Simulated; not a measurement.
# How long does CCSD(T) take for C3H5AlF2?

C3H5AlF2 (SMILES C[CH]1[AlH][C]1(F)F) has 11 atoms, and is taken here as neutral and with spin multiplicity 1. A run at the CCSD(T)/def2-TZVPP level (267 basis functions) finished in 4.4 min, on 4 threads of an Arm Neoverse V1. Every run below took under five minutes.

Neighbour distances include: Al–C 1.93 to 1.94 Å, C–F 1.36 to 1.38 Å, C–C 1.51 to 1.54 Å, Al–H 1.58 Å. Single points, run with an electronic-structure code. Each one ran with 4 threads of an Arm Neoverse V1.

| Method | Basis | Energy (hartree) | Correlation energy (hartree) | HOMO–LUMO gap (eV) | Dipole (D) | Wall time | Notes |
| --- | --- | --- | --- | --- | --- | --- | --- |
| PBE-D4 | def2-TZVPP (267 functions) | −559.03350 | – | 2.75 | 2.80 | 3.1 s | also forces |
| r²SCAN-D4 | def2-TZVPP (267 functions) | −559.32757 | – | 3.26 | 2.99 | 6.0 s | also forces |
| PBE0-D4 | def2-TZVPP (267 functions) | −559.06463 | – | 4.72 | – | 3.6 s |  |
| ωB97M-V | def2-TZVPP (267 functions) | −559.38500 | – | 8.51 | 3.30 | 14 s | also forces |
| ωB97X-V | def2-TZVPP (267 functions) | −559.36459 | – | 8.93 | – | 9.5 s |  |
| B2PLYP | def2-TZVPP (267 functions) | −559.17135 | – | – | – | 7.0 s | 10 frozen orbitals |
| MP2 | def2-QZVPP (505 functions) | −558.53895 | −1.16089 | – | – | 27 s | 10 frozen orbitals |
| CCSD(T) | def2-TZVPP (267 functions) | −558.50621 | −1.14896 | – | – | 4.4 min | 10 frozen orbitals |

At the same numerical settings on the same kind of machine, r²SCAN-D4/def2-TZVPP took about 1.9 times as long as PBE-D4/def2-TZVPP, and ωB97M-V/def2-TZVPP about 4.5 times. No ratio to PBE-D4/def2-TZVPP is drawn for the other higher levels, since the runs differ in settings.

The CCSD(T)/def2-TZVPP run was launched with `dft run in.yaml --threads 4 --pin off --events-out ev --progress --plain --max-ram 10444MiB`.

Times are wall-clock times, each measured once on a shared host, where other jobs can slow it. The program was a development build of December 2026, and later builds may differ in speed. Unless noted, its times include a search for a lower state from other starts. Results belong to these settings; their convergence is not shown here.
